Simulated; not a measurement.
# The cost of calculations on C10H22N2Si

C10H22N2Si has 35 atoms, and is taken here as neutral and with spin multiplicity 1. A run at the MP2/def2-SVP level (296 basis functions) took 18 s, on 4 threads of an Arm Neoverse V1, building on an earlier run.

Neighbour distances include: Si–N 1.75 Å, Si–C 1.89 Å, C–N 1.46 Å, C–C 1.35 to 1.54 Å. Single points, computed with an electronic-structure code. Settings: no search from other starts. Each run used 4 threads of an Arm Neoverse V1.

| Method | Basis | Energy (hartree) | Correlation energy (hartree) | HOMO–LUMO gap (eV) | Dipole (D) | Wall time | Notes |
| --- | --- | --- | --- | --- | --- | --- | --- |
| PBE-D4 | def2-SVP (296 functions) | −792.06098 | – | 3.65 | – | 7.5 s | started from an earlier run |
| r²SCAN-D4 | def2-TZVP (541 functions) | −793.19656 | – | 4.02 | 0.02 | 35 s | started from an earlier run; also forces |
| HF | 6-31G (165 functions) | −789.05945 | – | 13.09 | – | 3.4 s |  |
| B3LYP-D4 | 6-31G (165 functions) | −793.21457 | – | 5.57 | – | 6.5 s |  |
| PBE0-D4 | def2-SVP (296 functions) | −792.16836 | – | 5.95 | – | 15 s | started from an earlier run |
| MP2 | def2-SVP (296 functions) | −790.71761 | −1.83987 | – | – | 18 s | 17 frozen orbitals; started from an earlier run |

At the same numerical settings on the same kind of machine, B3LYP-D4/6-31G took about 1.9 times as long as HF/6-31G. No ratio to HF/6-31G is drawn for PBE0-D4/def2-SVP or MP2/def2-SVP, since the runs differ in settings.

The MP2/def2-SVP run was launched with `dft run in.yaml --threads 4 --pin off --events-out ev --progress --plain --max-ram 6963MiB`.

Each time is the wall time of a single run on a host shared with other jobs, which makes it rough. The times of the program are those of a development build of December 2026. The results hold for the settings shown, and need not be converged.
